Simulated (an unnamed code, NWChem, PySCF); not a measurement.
GaH3O3 at 15 levels of theory: results, times and hardware

GaH3O3 (SMILES [OH][Ga]([OH])[OH]) has 7 atoms, and is taken here as neutral and with spin multiplicity 1. A run at the CCSD(T)/def2-QZVPP level (350 basis functions) finished in 11 s in the unnamed code, on one NVIDIA H100 GPU and 2 threads of an AMD EPYC 7R13 (Zen 3).

Neighbour distances: Ga–O 1.77 Å, O–H 0.96 Å. Single points, run with the unnamed code.

Method     Basis                       Energy (hartree)  Correlation energy (hartree)  HOMO–LUMO gap (eV)  Wall time  Hardware                                            Notes
LDA        def2-TZVPP (183 functions)  −2147.88876       –                             5.35                1.1 s      2 threads, AMD EPYC 7R13 (Zen 3)
revPBE-D4  def2-TZVPP (183 functions)  −2152.32641       –                             5.43                1.6 s      2 threads, AMD EPYC 7R13 (Zen 3)
B97M-V     def2-TZVPP (183 functions)  −2152.08858       –                             5.96                6.0 s      2 threads, AMD EPYC 7R13 (Zen 3)
r²SCAN-D4  def2-TZVPP (183 functions)  −2152.41581       –                             6.16                3.3 s      2 threads, AMD EPYC 7R13 (Zen 3)                    also forces
HSE06-D4   def2-TZVPP (183 functions)  −2152.03089       –                             7.28                2.3 s      2 threads, AMD EPYC 7R13 (Zen 3)
PBE0-D4    def2-TZVPP (183 functions)  −2152.04125       –                             8.07                2.3 s      2 threads, AMD EPYC 7R13 (Zen 3)
ωB97X-V    def2-TZVPP (183 functions)  −2152.27725       –                             12.67               5.5 s      2 threads, AMD EPYC 7R13 (Zen 3)
B2PLYP     def2-TZVPP (183 functions)  −2152.03170       –                             –                   3.8 s      2 threads, AMD EPYC 7R13 (Zen 3)                    12 frozen orbitals
RPA@PBE    def2-TZVPP (183 functions)  −2151.14800       −1.42880                      –                   3.9 s      2 threads, AMD EPYC 7R13 (Zen 3)                    12 frozen orbitals
CCSD(T)    def2-TZVPP (183 functions)  −2150.77409       −0.98558                      –                   3.9 s      1 × NVIDIA H100 + 2 threads, AMD EPYC 7R13 (Zen 3)  12 frozen orbitals
CCSD(T)    def2-QZVPP (350 functions)  −2151.11532       −1.27476                      –                   11 s       1 × NVIDIA H100 + 2 threads, AMD EPYC 7R13 (Zen 3)  12 frozen orbitals

On like hardware and at like settings, PBE0-D4/def2-TZVPP took about 2.2 times as long as LDA/def2-TZVPP, B2PLYP/def2-TZVPP about 3.5 times and RPA@PBE/def2-TZVPP about 3.6 times. No ratio to LDA/def2-TZVPP is drawn for r²SCAN-D4/def2-TZVPP, CCSD(T)/def2-TZVPP or CCSD(T)/def2-QZVPP, since the runs differ in hardware or settings.

Neighbour distances: Ga–O 1.77 Å, O–H 0.96 Å. Single points, computed with PySCF 2.14.0. Settings: def2-TZVPP (183 functions); density fitting. Each run used 2 threads of an Arm Neoverse V2.

Method     Energy (hartree)  Correlation energy (hartree)  HOMO–LUMO gap (eV)  Notes
PBE-D4     −2152.00787       –                             5.38
r²SCAN-D4  −2152.41584       –                             6.16
B3LYP-D4   −2152.59013       –                             7.40
PBE-QIDH   −2151.67822       –                             –                   12 frozen orbitals
MP2        −2150.74349       −0.95512                      –                   12 frozen orbitals
CCSD(T)    −2150.77462       −0.98625                      –                   12 frozen orbitals

MP2 gives 97 % of the correlation energy of CCSD(T).

Another geometry was used too. Neighbour distances: Ga–O 1.74 Å, O–H 0.96 Å. Single points, computed with NWChem 7.3.0. Each run used 1 thread of an AMD EPYC 9R45 (Zen 5).

Method  Basis                 Energy (hartree)  Notes
PBE0    def2-SVP              −2151.49630       also forces
B2PLYP  6-31G (60 functions)  −2151.38974       12 frozen orbitals

The CCSD(T)/def2-QZVPP run was launched with:
    dft run in.yaml --threads 2 --pin off --events-out ev --progress --plain --max-ram 32768MiB --backend cuda --devices 0, --max-vram 18GiB

Times are wall-clock times, each measured once on a shared host, where other jobs can slow it. Other jobs may have used the GPU too. The unnamed code was a development build of December 2026, and later builds may differ in speed. Unless noted, its times include a search for a lower state from other starts. The results hold for the settings shown, and need not be converged.
